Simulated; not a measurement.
# The cost of calculations on C7H6ClP

C7H6ClP (SMILES C=Cc1cpcc(Cl)c1) has 15 atoms, and is taken here as neutral and with spin multiplicity 1. A run at the CCSD(T)/def2-SVP level (164 basis functions) needed 2.8 min, on 2 threads of an Intel Xeon at 2.5 GHz (Skylake/Cascade Lake). Every run below took under five minutes.

Neighbour distances: C–Cl 1.76 Å, C–P 1.74 Å, C–C 1.34 to 1.48 Å, C–H 1.09 to 1.10 Å. Single points, run with an electronic-structure code. Each one ran with 2 threads of an Intel Xeon at 2.5 GHz (Skylake/Cascade Lake).

| Method | Basis | Energy (hartree) | Correlation energy (hartree) | Wall time | Notes |
| --- | --- | --- | --- | --- | --- |
| MP2 | def2-TZVPP (385 functions) | −1070.32627 | −1.44156 | 85 s | 17 frozen orbitals |
| CCSD(T) | def2-SVP (164 functions) | −1069.59167 | −1.27764 | 2.8 min | 17 frozen orbitals |

No cost ratio is given, since the runs differ in settings.

Another geometry was used too. Neighbour distances: C–Cl 1.74 Å, C–P 1.73 Å, C–C 1.33 to 1.46 Å, C–H 1.08 Å. Single point, computed with an electronic-structure code. Settings: def2-SVP (164 functions); no search from other starts. r²SCAN-D4 took 7.8 s on 2 threads of an Intel Xeon at 2.5 GHz (Skylake/Cascade Lake). Result: energy −1071.21871 hartree, HOMO–LUMO gap 3.72 eV.

The CCSD(T)/def2-SVP run was launched with `dft run input.yaml --threads 2 --pin off --max-ram 5220MiB --events-out events.jsonl --progress --plain --runs-dir runs`.

Each time is the wall time of a single run on a host shared with other jobs, which makes it rough. The times of the program are those of a development build of December 2026. Unless noted, its times include a search for a lower state from other starts. The results hold for the settings shown, and need not be converged.
